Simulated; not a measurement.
# MgNb2O4: results and run times by method

The system is a crystal of composition MgNb2O4. A run at the r²SCAN level (14 atoms, 4×10×6 k mesh) took 93 s, on 1 thread of an Arm Neoverse V2. Every run below took under five minutes.

Cell: 14 atoms, space group Pmma, edges of 10.702, 2.954 and 5.017 Å, angles of 90°, 11.33 Å³ per atom. Single points, computed with an electronic-structure code. Settings: a 4×10×6 k mesh; no spin polarisation. Each run used 1 thread of an Arm Neoverse V2.

| Method | Basis | Gap (eV) | Pressure (GPa) | Largest force (eV/Å) | Wall time | Notes |
| --- | --- | --- | --- | --- | --- | --- |
| PBE | PAW, 420 eV | 1.23 | – | – | 2.3 min | started from an earlier run; also bands on a path |
| r²SCAN | PAW, 500 eV | 1.44 | −4.2 | 0.188 | 93 s | also forces and stress |

No cost ratio is given, since the runs differ in settings.

The r²SCAN run was launched with `dft run input.yaml --threads 1 --pin off --max-ram 2560MiB --backend cpu --events-out ev --progress --plain --runs-dir out`.

Times are wall-clock times, each measured once on a shared host, where other jobs can slow it. The program was a development build of December 2026, and later builds may differ in speed. Gaps are read on the k mesh, which can miss the band edges. Results belong to these settings; their convergence is not shown here.
